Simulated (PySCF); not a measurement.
# C7H8ClN at 2 levels of theory: results, times and hardware

C7H8ClN (SMILES N#CC1C2CCC1(Cl)C2) has 17 atoms, and is taken here as neutral and with spin multiplicity 1. An NMR calculation at the PBE0/pcSseg-1 level (200 basis functions) finished in 36 s in PySCF, on 1 thread of an Arm Neoverse V2. Every run below took under a minute.

Neighbour distances: C–Cl 1.76 Å, C–N 1.14 Å, C–C 1.43 to 1.55 Å, C–H 1.09 Å. NMR calculations with field gradients, computed with PySCF 2.14.0 (with in-house routines). Settings: pcSseg-1 (200 functions); density fitting. Hardware for each run: 1 thread of an Arm Neoverse V2.

| Method | Mean C shielding (ppm) | Mean H shielding (ppm) | HOMO–LUMO gap (eV) | Wall time | Notes |
| --- | --- | --- | --- | --- | --- |
| BP86 | 123.5 | 29.62 | 6.59 | 49 s | also fields on a grid |
| PBE0 | 130.0 | 29.68 | 8.99 | 36 s |  |

No ratio is drawn from the two times, since the runs differ in settings.

Times are wall-clock times, each measured once on a shared host, where other jobs can slow it. The results hold for the settings shown, and need not be converged.
